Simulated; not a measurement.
How long does HSE06 take for ZnIn31O47?

The system is a supercell of composition ZnIn31O47 with a charge of −1 per cell. A run at the HSE06 level (79 atoms, 1×1×1 k mesh) needed 13 s, on one NVIDIA H100 GPU and 4 threads of an AMD EPYC 7R13 (Zen 3), building on an earlier run. Every run below took under a minute.

Cell: 79 atoms, edges of 10.289 Å, angles of 90°, 13.79 Å³ per atom. Single points with forces, computed with an electronic-structure code. Settings: no spin polarisation. Each one ran with one NVIDIA H100 GPU and 4 threads of an AMD EPYC 7R13 (Zen 3).

Method  Basis                         k mesh         Gap (eV)  Largest force (eV/Å)  Wall time  Notes
PBE     PAW (an earlier set), 420 eV  2×2×2 shifted  1.15      0.175                 8.9 s      started from an earlier run; also populations and analysis of states
r²SCAN  PAW (an earlier set), 500 eV  1×1×1          2.36      0.145                 2.8 s
HSE06   PAW (an earlier set), 420 eV  1×1×1          2.54      0.247                 13 s       started from an earlier run; also populations and analysis of states

No ratio to PBE is drawn for r²SCAN or HSE06, since the runs differ in settings. At one k point in this cell, the results of HSE06 may be off.

Times are wall-clock times, each measured once on a shared host, where other jobs can slow it. Other jobs may have used the GPU too. The program was a development build of December 2026, and later builds may differ in speed. Gaps lie between the cell's highest filled and lowest empty level on the k mesh. The results hold for the settings shown, and need not be converged.
